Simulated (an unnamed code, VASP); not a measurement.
# How long does HSE06 take for Mg7Cd9O16?

The system is a periodic cell of composition Mg7Cd9O16. A run at the HSE06 level (64 atoms, 1×1×1 k mesh) finished in 9.0 min in VASP, on one NVIDIA H100 GPU and 4 MPI ranks on an AMD EPYC 7R13 (Zen 3).

Cell: 64 atoms, space group P1, edges of 9.033 Å, angles of 90°, 11.51 Å³ per atom. Single point with forces and stress, run with VASP 6.6.1. Settings: plane waves to 520 eV with PAW (Cd, Mg, O); a 1×1×1 k mesh; no spin polarisation. HSE06 (PRECFOCK = Fast) took 9.0 min on one NVIDIA H100 GPU and 4 MPI ranks on an AMD EPYC 7R13 (Zen 3). Result: gap 1.81 eV, pressure 1.1 GPa, largest force 0.137 eV/Å.

The time of HSE06 includes a first step with PBE, which took 2.3 min. A busy host probably lengthened the run of HSE06.

Starting cell: 64 atoms, space group P1, edges of 8.962 Å, angles of 90°, 11.25 Å³ per atom. Relaxation of the atoms and part of the cell, computed with the unnamed code. Further output: populations. Settings: plane waves to 420 eV with PAW; a 1×1×1 shifted k mesh; no spin polarisation; symmetry off; PBEsol. Result: relaxed volume 11.51 Å³/atom, gap 1.79 eV.

Each step of the HSE06 run was launched with `mpirun -np 4 vasp_gam > vasp.out`.

Each time is the wall time of a single run on a shared host, where other jobs can slow it. Other jobs may have used the GPU too. The unnamed code was a development build of December 2026. Gaps are read on the k mesh, which can miss the band edges. The 1×1×1 mesh is coarse, and a denser one would cost more. Results belong to these settings; their convergence is not shown here.
